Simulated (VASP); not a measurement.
# How long does r²SCAN take for C9H18O6?

The system is a disordered cell of composition C9H18O6. A run at the r²SCAN-D3(BJ) level (33 atoms, 1×1×1 k mesh) took 5.7 min in VASP, with 1 MPI rank on an Intel Xeon Platinum 8481C (Sapphire Rapids). Every run below took under ten minutes.

Starting cell: 33 atoms, edges of 7.797 Å, angles of 90°, 14.36 Å³ per atom. Relaxation of the atoms, run with VASP 6.6.1. Settings: plane waves to 520 eV with PAW (C, H, O); a 1×1×1 k mesh; no spin polarisation. PBE-D3(BJ) took 7.4 min with 1 MPI rank on an AMD EPYC 7R13 (Zen 3). Result: gap 5.75 eV.

Another structure of this composition: 33 atoms, edges of 7.577 Å, angles of 90°, 13.18 Å³ per atom. Single point with forces and stress, computed with VASP 6.6.1. Settings: plane waves to 580 eV with PAW (C, H, O); a 1×1×1 k mesh; no spin polarisation. r²SCAN-D3(BJ) took 5.7 min with 1 MPI rank on an Intel Xeon Platinum 8481C (Sapphire Rapids). Result: gap 4.86 eV, pressure −0.3 GPa, largest force 3.858 eV/Å.

The forces show that the atoms are well away from equilibrium. The time of r²SCAN-D3(BJ) includes a first step with PBE, which took 83 s.

Each step of the r²SCAN-D3(BJ) run was launched with `mpirun -np 1 vasp_gam > vasp.out`.

Each time is the wall time of a single run on a shared host, where other jobs can slow it. Gaps lie between the cell's highest filled and lowest empty level on the k mesh. The 1×1×1 mesh is coarse, and a denser one would cost more. Results belong to these settings; their convergence is not shown here.
